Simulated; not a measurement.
# AlH3: results and run times by method

The system is a crystal of composition AlH3. A run at the HSE06 level (4 atoms, 6×6×8 k mesh) finished in 7.4 min, on 1 thread of an Arm Neoverse V2.

Cell: 4 atoms, space group Cmmm, edges of 5.553, 5.553 and 2.610 Å, angles of 90°, 90° and 144.1°, 11.81 Å³ per atom. Single points with forces, stress, bands on a path, DOS and populations, run with an electronic-structure code. Settings: plane waves to 420 eV with PAW; no spin polarisation. Each run used 1 thread of an Arm Neoverse V2.
- PBE (8×8×10 mesh; also Bader charges): 41 s; gap 2.14 eV, pressure 0.0 GPa, largest force 0.000 eV/Å
- HSE06 (6×6×8 mesh; also fields on a grid): 7.4 min; gap 3.26 eV, pressure −1.2 GPa, largest force 0.096 eV/Å

No cost ratio is given, since the runs differ in settings.

The HSE06 run was launched with `dft run input.yaml --threads 1 --pin off --max-ram 2560MiB --backend cpu --events-out ev --progress --plain --runs-dir out`.

Each time is the wall time of a single run on a host shared with other jobs, which makes it rough. The times of the program are those of a development build of December 2026. Gaps are read on the k mesh, which can miss the band edges. Results belong to these settings; their convergence is not shown here.
